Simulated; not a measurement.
# C4H5BO: results and run times by method

C4H5BO has 11 atoms, and is taken here as neutral and with spin multiplicity 1. A run at the r²SCAN-D4/def2-SVP level (109 basis functions) took 1.6 s, on 2 threads of an Intel Xeon Platinum 8259CL (Cascade Lake). Every run below took under ten seconds.

Neighbour distances include: C–O 1.20 Å, C–C 1.20 to 1.48 Å, B–C 1.58 to 1.94 Å, C–H 1.05 to 1.11 Å. Single points, run with an electronic-structure code. Each one ran with 2 threads of an Intel Xeon Platinum 8259CL (Cascade Lake).
- r²SCAN-D4 (def2-SVP, 109 functions; no search from other starts): 1.6 s; energy −255.04674 hartree, HOMO–LUMO gap 3.91 eV
- HF (STO-3G, 35 functions): 0.26 s; energy −250.58979 hartree

No cost ratio is given, since the runs differ in settings.

The r²SCAN-D4/def2-SVP run was launched with `dft run input.yaml --threads 2 --pin off --max-ram 5220MiB --events-out events.jsonl --progress --plain --runs-dir runs`.

Each time is the wall time of a single run on a shared host, where other jobs can slow it. The program was a development build of December 2026, and later builds may differ in speed. Unless noted, its times include a search for a lower state from other starts. Results belong to these settings; their convergence is not shown here.
